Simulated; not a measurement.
# The cost of calculations on Rb3Na

The system is a crystal of composition Rb3Na. A run at the r²SCAN level (4 atoms, 6×6×6 k mesh) finished in 79 s, on 1 thread of an Arm Neoverse N1. Every run below took under five minutes.

Cell: 4 atoms, space group I4/mmm, edges of 6.782, 6.782 and 8.248 Å, angles of 114.3°, 114.3° and 90°, 77.18 Å³ per atom. Single points with forces, stress, Bader charges and fields on a grid, computed with an electronic-structure code. Settings: plane waves to 500 eV with PAW; a 6×6×6 k mesh; no spin polarisation. Hardware for each run: 1 thread of an Arm Neoverse N1.

| Method | Gap (eV) | Pressure (GPa) | Wall time |
| --- | --- | --- | --- |
| PBE | none | −0.1 | 52 s |
| r²SCAN | none | 0.0 | 79 s |

No cost ratio is given, since the runs differ in settings.

The r²SCAN run was launched with `dft run input.yaml --threads 1 --pin off --max-ram 2560MiB --backend cpu --events-out ev --progress --plain --runs-dir out`.

Times are wall-clock times, each measured once on a shared host, where other jobs can slow it. The program was a development build of December 2026, and later builds may differ in speed. Results belong to these settings; their convergence is not shown here.
